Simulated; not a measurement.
# How long does CCSD(T) take for C3H5O?

C3H5O has 9 atoms, and is taken here with a charge of +1 and with spin multiplicity 1. A run at the CCSD(T)/def2-TZVPP level (194 basis functions) took 42 s, on 2 threads of an Arm Neoverse V2. Every run below took under a minute.

Neighbour distances: C–O 1.43 Å, C–C 1.27 to 1.58 Å, O–H 0.98 Å, C–H 1.08 to 1.09 Å. Single points, computed with an electronic-structure code. Settings: def2-TZVPP (194 functions). Each run used 2 threads of an Arm Neoverse V2.
- PBE-D4: 1.5 s; energy −191.96882 hartree
- r²SCAN-D4: 2.7 s; energy −192.08687 hartree
- B3LYP-D4: 2.0 s; energy −192.20559 hartree
- PBE0-D4: 1.9 s; energy −191.97781 hartree, HOMO–LUMO gap 6.82 eV
- ωB97M-V: 6.0 s; energy −192.11788 hartree
- CCSD(T) (4 frozen orbitals): 42 s; energy −191.80801 hartree, correlation energy −0.76813 hartree

At the same numerical settings on the same kind of machine, r²SCAN-D4 took about 1.8 times as long as PBE-D4, ωB97M-V about 4.0 times and CCSD(T) about 28 times.

The CCSD(T) run was launched with `dft run in.yaml --threads 2 --pin off --events-out ev --progress --plain --max-ram 4352MiB`.

Each time is the wall time of a single run on a host shared with other jobs, which makes it rough. The program was a development build of December 2026, and later builds may differ in speed. Unless noted, its times include a search for a lower state from other starts. Results belong to these settings; their convergence is not shown here.
